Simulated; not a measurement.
# The cost of calculations on Sn4Cl4

Sn4Cl4 has 8 atoms, and is taken here with a charge of −1 and with spin multiplicity 2. A run at the PBE0-D4/def2-SVP level (176 basis functions) finished in 28 s, on 4 threads of an Arm Neoverse N1.

Neighbour distances: Sn–Sn 3.05 to 3.35 Å, Sn–Cl 2.59 to 2.94 Å. Single points, computed with an electronic-structure code. Settings: def2-SVP (176 functions); unrestricted; no search from other starts; core potential. Hardware for each run: 4 threads of an Arm Neoverse N1.

| Method | Energy (hartree) | Wall time | Notes |
| --- | --- | --- | --- |
| BLYP-D4 | −2697.61157 | 14 s | started from an earlier run |
| PBE-D4 | −2697.07160 | 14 s | started from an earlier run |
| PBE0-D4 | −2697.23915 | 28 s |  |

No ratio to PBE-D4 is drawn for PBE0-D4, since the runs differ in settings. The highest filled level lies above zero in at least one run, where the extra charge is then held only by the finite basis.

The PBE0-D4 run was launched with `dft run in.yaml --threads 4 --pin off --events-out ev --progress --plain --max-ram 4787MiB`.

Each time is the wall time of a single run on a shared host, where other jobs can slow it. The program was a development build of December 2026, and later builds may differ in speed. The results hold for the settings shown, and need not be converged.
